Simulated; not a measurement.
How long does r²SCAN take for InAlNH4F?

InAlNH4F has 8 atoms, and is taken here as neutral and with spin multiplicity 1. A run at the r²SCAN-D4/def2-SVP level (92 basis functions) needed 1.8 s, on 1 thread of an Intel Xeon 6975P-C (Granite Rapids).

Neighbour distances include: In–Al 3.00 Å, In–N 2.49 Å, Al–F 1.74 Å, Al–N 1.91 Å. Single points, computed with an electronic-structure code. Hardware for each run: 1 thread of an Intel Xeon 6975P-C (Granite Rapids).

Method     Basis                    Energy (hartree)  HOMO–LUMO gap (eV)  Wall time  Notes
r²SCAN-D4  def2-SVP (92 functions)  −589.47432        4.07                1.8 s      no search from other starts; core potential
HF         STO-3G (50 functions)    −6076.06671       –                   0.50 s

No ratio is drawn from the two times, since the runs differ in settings.

The r²SCAN-D4/def2-SVP run was launched with:
    dft run input.yaml --threads 1 --pin off --max-ram 2610MiB --events-out events.jsonl --progress --plain --runs-dir runs

Times are wall-clock times, each measured once on a host shared with other jobs, which makes it rough. The times of the program are those of a development build of December 2026. Unless noted, its times include a search for a lower state from other starts. The results hold for the settings shown, and need not be converged.
